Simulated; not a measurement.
# C2H7InO3 at 2 levels of theory: results, times and hardware

C2H7InO3 (SMILES C[O][In]([OH])[O]C) has 13 atoms, and is taken here as neutral and with spin multiplicity 3, which need not be its ground state. A run at the PBE0/def2-TZVPD level (313 basis functions) needed 82 s, on 4 threads of an Intel Xeon Platinum 8488C (Sapphire Rapids). Every run below took under five minutes.

Neighbour distances: In–O 1.97 Å, C–O 1.41 Å, O–H 0.96 Å, C–H 1.09 to 1.10 Å. Single point with forces, run with an electronic-structure code. Settings: def2-TZVPD (313 functions); restricted open-shell; density fitting; core potential. ωB97 took 75 s on 4 threads of an Intel Xeon Platinum 8488C (Sapphire Rapids). Result: energy −496.18095 hartree, dipole 6.40 D.

Another geometry was used too. Neighbour distances: In–O 2.07 Å, C–O 1.48 Å, O–H 1.01 Å, C–H 1.15 Å. The geometry need not be a minimum. Single point with forces, run with an electronic-structure code. Settings: def2-TZVPD (313 functions); unrestricted; core potential. PBE0 took 82 s on 4 threads of an Intel Xeon Platinum 8488C (Sapphire Rapids). Result: energy −495.88097 hartree, dipole 3.31 D.

The PBE0 run was launched with `dft run in.yaml --threads 4 --pin off --events-out ev --progress --plain --max-ram 11315MiB`.

Each time is the wall time of a single run on a host shared with other jobs, which makes it rough. The times of the program are those of a development build of December 2026. Unless noted, its times include a search for a lower state from other starts. The results hold for the settings shown, and need not be converged.
